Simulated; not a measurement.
# How long does CCSD(T) take for CH8BNO?

CH8BNO (SMILES C[NH2+][BH2-]O) has 12 atoms, and is taken here as neutral and with spin multiplicity 1. A run at the CCSD(T)/def2-SVP level (96 basis functions) finished in 6.0 s, on 2 threads of an Arm Neoverse V1.

Neighbour distances include: C–N 1.47 Å, B–O 1.43 Å, B–N 1.70 Å, O–H 0.96 Å. Single points, run with an electronic-structure code. Each one ran with 2 threads of an Arm Neoverse V1.
- PBE0 (def2-TZVPD, 223 functions; also forces): 6.0 s; energy −197.63350 hartree, HOMO–LUMO gap 6.89 eV, dipole 4.83 D
- MP2 (def2-TZVPP, 236 functions; 4 frozen orbitals): 4.2 s; energy −197.41248 hartree, correlation energy −0.77174 hartree
- CCSD(T) (def2-SVP, 96 functions; 4 frozen orbitals): 6.0 s; energy −197.09425 hartree, correlation energy −0.68341 hartree

No ratio to PBE0/def2-TZVPD is drawn for MP2/def2-TZVPP or CCSD(T)/def2-SVP, since the runs differ in settings.

Another geometry was used too. Neighbour distances include: C–N 1.46 Å, B–O 1.42 Å, B–N 1.75 Å, O–H 0.95 Å. Single point, run with an electronic-structure code. Settings: def2-SVP (96 functions); no search from other starts. r²SCAN-D4 took 1.4 s on 2 threads of an Arm Neoverse V1. Result: energy −197.51721 hartree.

The CCSD(T)/def2-SVP run was launched with `dft run input.yaml --threads 2 --pin off --max-ram 4350MiB --events-out events.jsonl --progress --plain --runs-dir runs`.

Times are wall-clock times, each measured once on a shared host, where other jobs can slow it. The program was a development build of December 2026, and later builds may differ in speed. Unless noted, its times include a search for a lower state from other starts. Results belong to these settings; their convergence is not shown here.
